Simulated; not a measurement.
# Timings for C6H6N2S: r²SCAN, CCSD(T) and more

C6H6N2S (SMILES Cc1snc(C#N)c1C) has 15 atoms, and is taken here as neutral and with spin multiplicity 1. A run at the CCSD(T)/def2-SVP level (160 basis functions) needed 69 s, on 4 threads of an Arm Neoverse V1. Every run below took under five minutes.

Neighbour distances include: N–S 1.66 Å, C–S 1.73 Å, C–N 1.16 to 1.32 Å, C–C 1.38 to 1.50 Å. Single points, computed with an electronic-structure code. Hardware for each run: 4 threads of an Arm Neoverse V1.

| Method | Basis | Energy (hartree) | Correlation energy (hartree) | Wall time | Notes |
| --- | --- | --- | --- | --- | --- |
| MP2 | def2-TZVPP (374 functions) | −738.76873 | −1.52952 | 16 s | 13 frozen orbitals |
| CCSD(T) | def2-SVP (160 functions) | −738.06329 | −1.35143 | 69 s | 13 frozen orbitals |

No ratio is drawn from the two times, since the runs differ in settings.

Another geometry was used too. Neighbour distances include: N–S 1.62 Å, C–S 1.73 Å, C–N 1.15 to 1.32 Å, C–C 1.37 to 1.49 Å. Single point, computed with an electronic-structure code. Settings: def2-SVP (160 functions); no search from other starts. r²SCAN-D4 took 2.8 s on 4 threads of an Arm Neoverse V1. Result: energy −739.32152 hartree.

The CCSD(T)/def2-SVP run was launched with `dft run input.yaml --threads 4 --pin off --max-ram 7830MiB --events-out events.jsonl --progress --plain --runs-dir runs`.

Each time is the wall time of a single run on a shared host, where other jobs can slow it. The times of the program are those of a development build of December 2026. Unless noted, its times include a search for a lower state from other starts. The results hold for the settings shown, and need not be converged.
